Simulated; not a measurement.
Au2O2 at 3 levels of theory: results, times and hardware

Au2O2 has 4 atoms, and is taken here as neutral and with spin multiplicity 3, which need not be its ground state. A run at the PBE0-D4/def2-TZVPD level (166 basis functions) took 7.5 s, on 4 threads of an Intel Xeon at 2.5 GHz. Every run below took under ten seconds.

Neighbour distances: Au–Au 2.57 Å, Au–O 2.10 Å, O–O 1.31 Å. Single points, computed with an electronic-structure code. Settings: def2-TZVPD (166 functions); unrestricted; no search from other starts; core potential. Hardware for each run: 4 threads of an Intel Xeon at 2.5 GHz.

Method     Energy (hartree)  Wall time  Notes
PBE-D4     −421.83966        4.5 s      started from an earlier run
r²SCAN-D4  −421.93565        9.0 s      started from an earlier run
PBE0-D4    −421.70874        7.5 s

No ratio to PBE-D4 is drawn for r²SCAN-D4 or PBE0-D4, because of different settings or a start from an earlier run.

The PBE0-D4 run was launched with:
    dft run in.yaml --threads 4 --pin off --events-out ev --progress --plain --max-ram 3916MiB

Times are wall-clock times, each measured once on a shared host, where other jobs can slow it. The program was a development build of December 2026, and later builds may differ in speed. Results belong to these settings; their convergence is not shown here.
